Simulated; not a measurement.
# Timings for Tl3: PBE, RPA@PBE and more

Tl3 has 3 atoms, and is taken here with a charge of +1 and with spin multiplicity 3, which need not be its ground state. A run at the RPA@PBE/def2-TZVP level (150 basis functions) took 4.9 s, on 4 threads of an Arm Neoverse V1, building on an earlier run.

Neighbour distances: Tl–Tl 3.42 Å. Single points, computed with an electronic-structure code. Settings: def2-TZVP (150 functions); unrestricted; no search from other starts; core potential; started from an earlier run. Each one ran with 4 threads of an Arm Neoverse V1.

| Method | Energy (hartree) | Correlation energy (hartree) | Wall time | Notes |
| --- | --- | --- | --- | --- |
| PBE-D4 | −517.51346 | – | 2.3 s |  |
| revPBE-D4 | −517.66667 | – | 2.4 s |  |
| r²SCAN-D4 | −517.63377 | – | 4.9 s |  |
| HSE06-D4 | −517.39579 | – | 3.4 s |  |
| PBE0-D4 | −517.39653 | – | 3.3 s |  |
| ωB97M-V | −517.14445 | – | 16 s |  |
| PBE-QIDH | −516.70599 | – | 5.5 s | 12 frozen orbitals |
| MP2 | −515.47692 | −1.05152 | 3.0 s | 12 frozen orbitals |
| RPA@PBE | −515.68997 | −1.31792 | 4.9 s | 12 frozen orbitals |

No ratio to PBE-D4 is drawn for the higher levels, because of a start from an earlier run.

The RPA@PBE run was launched with `dft run in.yaml --threads 4 --pin off --events-out ev --progress --plain --max-ram 3916MiB`.

Times are wall-clock times, each measured once on a shared host, where other jobs can slow it. The program was a development build of December 2026, and later builds may differ in speed. Results belong to these settings; their convergence is not shown here.
